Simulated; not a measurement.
# What PBE and CCSD(T) cost for CAuBrO

CAuBrO has 4 atoms, and is taken here as neutral and with spin multiplicity 1. A run at the CCSD(T)/def2-TZVPP level (166 basis functions) took 42 s, on 4 threads of an Arm Neoverse N1, building on an earlier run.

Neighbour distances: Au–Br 2.37 Å, Au–C 1.90 Å, C–O 1.14 Å. Single points, computed with an electronic-structure code. Settings: no search from other starts; core potential; started from an earlier run. Each one ran with 4 threads of an Arm Neoverse N1.

| Method | Basis | Energy (hartree) | Correlation energy (hartree) | HOMO–LUMO gap (eV) | Dipole (D) | Wall time | Notes |
| --- | --- | --- | --- | --- | --- | --- | --- |
| PBE-D4 | def2-TZVP (150 functions) | −2822.89176 | – | 3.43 | – | 1.8 s |  |
| B97M-V | def2-TZVP (150 functions) | −2822.84864 | – | 3.87 | – | 8.0 s |  |
| r²SCAN-D4 | def2-TZVP (150 functions) | −2823.34151 | – | 3.82 | 3.41 | 4.9 s | also forces |
| HF | def2-TZVP (150 functions) | −2820.06294 | – | 11.11 | – | 2.2 s |  |
| B3LYP-D4 | def2-TZVP (150 functions) | −2823.42953 | – | 4.89 | – | 2.8 s |  |
| HSE06-D4 | def2-TZVP (150 functions) | −2822.92180 | – | 4.60 | – | 3.1 s |  |
| PBE0-D4 | def2-TZVP (150 functions) | −2822.92269 | – | 5.36 | – | 2.8 s |  |
| MP2 | def2-TZVP (150 functions) | −2821.15861 | −1.09562 | – | – | 2.4 s | 11 frozen orbitals |
| RPA@PBE | def2-TZVP (150 functions) | −2821.51412 | −1.52027 | – | – | 4.4 s | 11 frozen orbitals |
| CCSD(T) | def2-TZVPP (166 functions) | −2821.34650 | −1.28219 | – | – | 42 s | 11 frozen orbitals |

No ratio to PBE-D4/def2-TZVP is drawn for the higher levels, because of different settings or a start from an earlier run.

Neighbour distances at the start: Au–Br 2.38 Å, Au–C 1.90 Å, C–O 1.15 Å. Geometry optimisations, computed with an electronic-structure code. Settings: core potential.

| Method | Basis | Energy (hartree) | Dipole (D) | Wall time | Hardware | Notes |
| --- | --- | --- | --- | --- | --- | --- |
| PBE-D4 | def2-SVP (92 functions) | −2822.43462 | 3.15 | 5.1 s | 2 threads, Arm Neoverse V2 |  |
| r²SCAN-D4 | def2-TZVPP (166 functions) | −2823.34319 | 3.30 | 30 s | 4 threads, Arm Neoverse N1 |  |
| B3LYP-D4 | def2-TZVPP (166 functions) | −2823.43126 | 3.82 | 21 s | 4 threads, Arm Neoverse N1 |  |
| B2PLYP | def2-TZVPP (166 functions) | −2822.75578 | – | 37 s | 4 threads, Intel Xeon Platinum 8488C (Sapphire Rapids) | 11 frozen orbitals |

No ratio to PBE-D4/def2-SVP is drawn for r²SCAN-D4/def2-TZVPP, B3LYP-D4/def2-TZVPP or B2PLYP/def2-TZVPP, since the runs differ in hardware and settings.

The CCSD(T)/def2-TZVPP run was launched with `dft run in.yaml --threads 4 --pin off --events-out ev --progress --plain --max-ram 3916MiB`.

Times are wall-clock times, each measured once on a shared host, where other jobs can slow it. The times of the program are those of a development build of December 2026. Unless noted, its times include a search for a lower state from other starts. The results hold for the settings shown, and need not be converged.
